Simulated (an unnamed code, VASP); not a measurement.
How long does HSE06 take for Ir2As?

The system is a crystal of composition Ir2As. A run at the HSE06 level (3 atoms, 3×3×3 k mesh) finished in 2.4 min in VASP, with 1 MPI rank on an Intel Xeon Platinum 8559C (Emerald Rapids).

Cell: 3 atoms, space group Fm-3m, edges of 4.049 Å, angles of 60°, 15.65 Å³ per atom. Single point, computed with VASP 6.6.1. Settings: plane waves to 400 eV with PAW (As, Ir); a 3×3×3 k mesh; no spin polarisation. HSE06 took 2.4 min with 1 MPI rank on an Intel Xeon Platinum 8559C (Emerald Rapids). Result: no gap, pressure −1.9 GPa.

The time of HSE06 includes a first step with PBE, which took 6.4 s. A busy host probably lengthened the run of HSE06.

Starting cell: 3 atoms, space group Fm-3m, edges of 3.993 Å, angles of 60°, 15.01 Å³ per atom. Relaxation of cell and atoms, computed with the unnamed code. Settings: plane waves to 420 eV with PAW; a 6×6×6 k mesh; no spin polarisation; PBEsol. Result: relaxed volume 15.55 Å³/atom, no gap.

Each step of the HSE06 run was launched with:
    mpirun -np 1 vasp_std > vasp.out

Each time is the wall time of a single run on a host shared with other jobs, which makes it rough. The 3×3×3 mesh is coarse, and a denser one would cost more. The results hold for the settings shown, and need not be converged.
